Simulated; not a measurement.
Timings for C2H6B2F4: B2PLYP and PBE0

C2H6B2F4 (SMILES C[B-]1(F)[F+][B-](C)(F)[F+]1) has 14 atoms, and is taken here as neutral and with spin multiplicity 3, which need not be its ground state. A run at the PBE0/def2-SVPD level (220 basis functions) needed 2.0 min, on 2 threads of an Arm Neoverse V1. Every run below took under five minutes.

Neighbour distances: B–F 1.33 to 1.57 Å, B–C 1.56 Å, C–H 1.10 Å. Single point, run with an electronic-structure code. Settings: def2-SVPD (220 functions); unrestricted. PBE0 took 2.0 min on 2 threads of an Arm Neoverse V1. Result: energy −527.88738 hartree.

Another geometry was used too. Neighbour distances: B–F 1.33 to 1.56 Å, B–C 1.56 Å, C–H 1.09 Å. Single point, run with an electronic-structure code. Settings: 6-31G (84 functions); unrestricted. B2PLYP (8 frozen orbitals) took 3.7 s on 4 threads of an Arm Neoverse V2. Result: energy −528.06776 hartree.

The PBE0/def2-SVPD run was launched with:
    dft run input.yaml --threads 2 --pin off --max-ram 6090MiB --events-out events.jsonl --progress --plain --runs-dir runs

Each time is the wall time of a single run on a shared host, where other jobs can slow it. The times of the program are those of a development build of December 2026. Unless noted, its times include a search for a lower state from other starts. The results hold for the settings shown, and need not be converged.
